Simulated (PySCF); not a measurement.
# How long does PBE0 take for C3H9ClGeSi?

C3H9ClGeSi (SMILES [SiH3][GeH]([Cl])[CH]1CC1) has 15 atoms, and is taken here as neutral and with spin multiplicity 1. A TDDFT calculation at the PBE0/def2-SVPD level (221 basis functions) finished in 45 s in PySCF, on 1 thread of an Intel Xeon Platinum 8259CL (Cascade Lake).

Neighbour distances include: Ge–Cl 2.14 Å, Ge–Si 2.37 Å, Ge–C 1.98 Å, C–C 1.49 to 1.50 Å. TDDFT calculations with polarisability, run with PySCF 2.14.0 (with in-house routines). Settings: density fitting. Hardware for each run: 1 thread of an Intel Xeon Platinum 8259CL (Cascade Lake).

| Method | Basis | Lowest singlet excitation (eV) | HOMO–LUMO gap (eV) | Wall time | Notes |
| --- | --- | --- | --- | --- | --- |
| revPBE | pcSseg-1 (185 functions) | 5.77 | 5.67 | 26 s | 3 singlets and 5 triplets; continuum solvent, tetrahydrofuran |
| PBE0 | def2-SVPD (221 functions) | 6.27 | 7.53 | 45 s | 6 singlets and 2 triplets |

No cost ratio is given, since the runs differ in settings.

Times are wall-clock times, each measured once on a shared host, where other jobs can slow it. The results hold for the settings shown, and need not be converged.
